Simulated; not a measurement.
# C2H6CdClN at 2 levels of theory: results, times and hardware

C2H6CdClN has 11 atoms, and is taken here as neutral and with spin multiplicity 1. A run at the r²SCAN-D4/def2-SVP level (121 basis functions) finished in 3.3 s, on 2 threads of an Arm Neoverse V2. Every run below took under ten seconds.

Neighbour distances include: Cd–Cl 2.75 Å, Cd–C 2.26 Å, C–N 1.51 Å, C–C 1.52 Å. Single points, computed with an electronic-structure code. Hardware for each run: 2 threads of an Arm Neoverse V2.

| Method | Basis | Energy (hartree) | HOMO–LUMO gap (eV) | Wall time | Notes |
| --- | --- | --- | --- | --- | --- |
| r²SCAN-D4 | def2-SVP (121 functions) | −762.12303 | 1.04 | 3.3 s | no search from other starts; core potential |
| HF | STO-3G (57 functions) | −5998.07859 | – | 0.68 s |  |

No ratio is drawn from the two times, since the runs differ in settings.

The r²SCAN-D4/def2-SVP run was launched with `dft run input.yaml --threads 2 --pin off --max-ram 5220MiB --events-out events.jsonl --progress --plain --runs-dir runs`.

Times are wall-clock times, each measured once on a shared host, where other jobs can slow it. The times of the program are those of a development build of December 2026. Unless noted, its times include a search for a lower state from other starts. Results belong to these settings; their convergence is not shown here.
